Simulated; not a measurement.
# PaLaO4 at 2 levels of theory: results, times and hardware

The system is a crystal of composition PaLaO4. A run at the dielectric-dependent PBE hybrid level (6 atoms, 4×4×2 k mesh) finished in 16 s, on 8 threads of an Arm Neoverse V2.

Cell: 6 atoms, space group P4/mmm, edges of 3.876, 3.876 and 5.654 Å, angles of 90°, 14.16 Å³ per atom. Single points with forces, stress, populations and fields on a grid, computed with an electronic-structure code. Settings: plane waves to 420 eV with PAW; a 4×4×2 k mesh; no spin polarisation. Each run used 8 threads of an Arm Neoverse V2.

| Method | Gap (eV) | Pressure (GPa) | Largest force (eV/Å) | Wall time | Notes |
| --- | --- | --- | --- | --- | --- |
| PBE | 2.38 | 0.0 | 0.003 | 0.75 s |  |
| dielectric-dependent PBE hybrid | 3.95 | −3.5 | 0.141 | 16 s | also DOS |

No ratio is drawn from the two times, since the runs differ in settings. The gap is 1.57 eV wider with dielectric-dependent PBE hybrid than with PBE.

The dielectric-dependent PBE hybrid run was launched with `dft run input.yaml --threads 8 --pin off --max-ram 12288MiB --backend cpu --events-out ev --progress --plain --runs-dir out`.

Each time is the wall time of a single run on a shared host, where other jobs can slow it. The times of the program are those of a development build of December 2026. Gaps are read on the k mesh, which can miss the band edges. Results belong to these settings; their convergence is not shown here.
